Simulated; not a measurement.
# What HF and r²SCAN cost for C3H5FS

C3H5FS (SMILES FCCC=S) has 10 atoms, and is taken here as neutral and with spin multiplicity 1. A run at the r²SCAN-D4/def2-SVP level (99 basis functions) needed 1.6 s, on 2 threads of an Intel Xeon at 2.7 GHz.

Neighbour distances: C–S 1.61 Å, C–F 1.37 Å, C–C 1.49 to 1.53 Å, C–H 1.09 to 1.10 Å. Single points, computed with an electronic-structure code. Each run used 2 threads of an Intel Xeon at 2.7 GHz.

| Method | Basis | Energy (hartree) | Wall time | Notes |
| --- | --- | --- | --- | --- |
| r²SCAN-D4 | def2-SVP (99 functions) | −614.89724 | 1.6 s | no search from other starts |
| HF | STO-3G (34 functions) | −606.28124 | 0.26 s |  |

No cost ratio is given, since the runs differ in settings.

The r²SCAN-D4/def2-SVP run was launched with `dft run input.yaml --threads 2 --pin off --max-ram 4350MiB --events-out events.jsonl --progress --plain --runs-dir runs`.

Times are wall-clock times, each measured once on a host shared with other jobs, which makes it rough. The program was a development build of December 2026, and later builds may differ in speed. Unless noted, its times include a search for a lower state from other starts. Results belong to these settings; their convergence is not shown here.
